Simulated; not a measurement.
# Timings for CuInBGeH2F: HF and r²SCAN

CuInBGeH2F has 7 atoms, and is taken here as neutral and with spin multiplicity 1. A run at the r²SCAN-D4/def2-SVP level (127 basis functions) needed 3.3 s, on 2 threads of an Intel Xeon 6975P-C (Granite Rapids). Every run below took under ten seconds.

Neighbour distances include: In–Ge 2.81 Å, Cu–In 2.64 Å, B–Ge 1.96 Å, B–F 1.44 Å. Single points, run with an electronic-structure code. Each run used 2 threads of an Intel Xeon 6975P-C (Granite Rapids).

| Method | Basis | Energy (hartree) | HOMO–LUMO gap (eV) | Wall time | Notes |
| --- | --- | --- | --- | --- | --- |
| r²SCAN-D4 | def2-SVP (127 functions) | −4032.93873 | 0.29 | 3.3 s | no search from other starts; core potential |
| HF | STO-3G (75 functions) | −9478.48563 | – | 9.6 s |  |

No ratio is drawn from the two times, since the runs differ in settings.

The r²SCAN-D4/def2-SVP run was launched with `dft run input.yaml --threads 2 --pin off --max-ram 4350MiB --events-out events.jsonl --progress --plain --runs-dir runs`.

Each time is the wall time of a single run on a host shared with other jobs, which makes it rough. The program was a development build of December 2026, and later builds may differ in speed. Unless noted, its times include a search for a lower state from other starts. The results hold for the settings shown, and need not be converged.
